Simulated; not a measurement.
# Timings for C3H7NO: CAM-B3LYP and HSE06

C3H7NO has 12 atoms, and is taken here with a charge of +1 and with spin multiplicity 2. A run at the HSE06/aug-cc-pVDZ level (178 basis functions) needed 9.5 s, on 4 threads of an Intel Xeon Platinum 8488C (Sapphire Rapids). Every run below took under ten seconds.

Neighbour distances include: C–O 1.35 Å, C–N 1.26 to 1.44 Å, C–C 1.49 Å, O–H 0.97 Å. Single point, computed with an electronic-structure code. Settings: aug-cc-pVDZ (178 functions); unrestricted. HSE06 took 9.5 s on 4 threads of an Intel Xeon Platinum 8488C (Sapphire Rapids). Result: energy −247.88939 hartree.

Another geometry was used too. Neighbour distances include: C–O 1.33 Å, C–N 1.27 to 1.41 Å, C–C 1.52 Å, O–H 0.96 Å. The geometry need not be a minimum. Single point with forces, computed with an electronic-structure code. Settings: cc-pVDZ (105 functions); unrestricted; density fitting. CAM-B3LYP took 2.5 s on 4 threads of an Intel Xeon Platinum 8488C (Sapphire Rapids). Result: energy −248.04075 hartree.

The HSE06/aug-cc-pVDZ run was launched with `dft run in.yaml --threads 4 --pin off --events-out ev --progress --plain --max-ram 10444MiB`.

Times are wall-clock times, each measured once on a shared host, where other jobs can slow it. The program was a development build of December 2026, and later builds may differ in speed. Unless noted, its times include a search for a lower state from other starts. Results belong to these settings; their convergence is not shown here.
